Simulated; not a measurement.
# LiBH3S at 6 levels of theory: results, times and hardware

LiBH3S has 6 atoms, and is taken here with a charge of +1 and with spin multiplicity 1. A run at the CCSD(T)/def2-TZVPP level (134 basis functions) needed 2.2 s, on 2 threads of an AMD EPYC 9R45 (Zen 5).

Neighbour distances: B–S 1.80 Å, Li–S 2.37 Å, S–H 1.35 Å, B–H 1.18 to 1.19 Å. Single points, computed with an electronic-structure code. Settings: def2-TZVPP (134 functions). Hardware for each run: 2 threads of an AMD EPYC 9R45 (Zen 5).
- PBE-D4: 0.50 s; energy −431.94301 hartree
- r²SCAN-D4: 0.85 s; energy −432.13729 hartree
- B3LYP-D4: 0.65 s; energy −432.22532 hartree
- PBE0-D4: 0.55 s; energy −431.99140 hartree, HOMO–LUMO gap 7.69 eV
- ωB97M-V: 1.7 s; energy −432.13594 hartree
- CCSD(T) (6 frozen orbitals): 2.2 s; energy −431.62931 hartree, correlation energy −0.36361 hartree

At the same numerical settings on the same kind of machine, CCSD(T) took about 1.3 times as long as ωB97M-V.

The CCSD(T) run was launched with `dft run in.yaml --threads 2 --pin off --events-out ev --progress --plain --max-ram 4352MiB`.

Each time is the wall time of a single run on a shared host, where other jobs can slow it. The program was a development build of December 2026, and later builds may differ in speed. Unless noted, its times include a search for a lower state from other starts. Results belong to these settings; their convergence is not shown here.
